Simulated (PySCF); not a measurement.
# What WP04 and PBE0 cost for C2H8AlFO

C2H8AlFO (SMILES C[O+](C)[AlH2-][F]) has 13 atoms, and is taken here as neutral and with spin multiplicity 1. An NMR calculation at the PBE0/pcSseg-2 level (299 basis functions) finished in 37 s in PySCF, on 1 thread of an Arm Neoverse V1.

Neighbour distances include: Al–F 1.70 Å, Al–O 1.98 Å, C–O 1.41 to 1.42 Å, Al–H 1.60 Å. NMR calculations, run with PySCF 2.14.0 (with in-house routines). Settings: pcSseg-2 (299 functions); density fitting. Each run used 1 thread of an Arm Neoverse V1.

| Method | Mean C shielding (ppm) | Mean H shielding (ppm) | HOMO–LUMO gap (eV) | Wall time |
| --- | --- | --- | --- | --- |
| PBE0 | 123.3 | 27.51 | 7.54 | 37 s |
| WP04 | 109.8 | 28.15 | 7.33 | 40 s |
| ωB97X-D | 123.5 | 27.63 | 11.15 | 70 s |

No ratio to PBE0 is drawn for ωB97X-D, because of possibly different loads on the hosts.

Times are wall-clock times, each measured once on a host shared with other jobs, which makes it rough. Results belong to these settings; their convergence is not shown here.
